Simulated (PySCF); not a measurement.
# CuP2H4: results and run times by method

CuP2H4 has 7 atoms, and is taken here with a charge of +1 and with spin multiplicity 1. An NMR calculation at the PBE0/pcSseg-1 level (113 basis functions) took 11 s in PySCF, on 1 thread of an Intel Xeon Platinum 8488C (Sapphire Rapids). Every run below took under a minute.

Neighbour distances: Cu–P 2.22 Å, P–P 2.22 Å, P–H 1.42 to 1.43 Å. NMR calculation, run with PySCF 2.14.0 (with in-house routines). Settings: pcSseg-1 (113 functions); density fitting. PBE0 took 11 s on 1 thread of an Intel Xeon Platinum 8488C (Sapphire Rapids). Result: mean H shielding 27.25 ppm, HOMO–LUMO gap 5.01 eV.

The geometry is the same as above. Single point, computed with PySCF 2.14.0 (with in-house routines). Settings: def2-TZVP (143 functions); density fitting. ωB97X-D3(BJ) took 5.3 s on 1 thread of an Intel Xeon Platinum 8488C (Sapphire Rapids). Result: energy −2325.42917 hartree, HOMO–LUMO gap 9.13 eV.

Times are wall-clock times, each measured once on a host shared with other jobs, which makes it rough. Results belong to these settings; their convergence is not shown here.
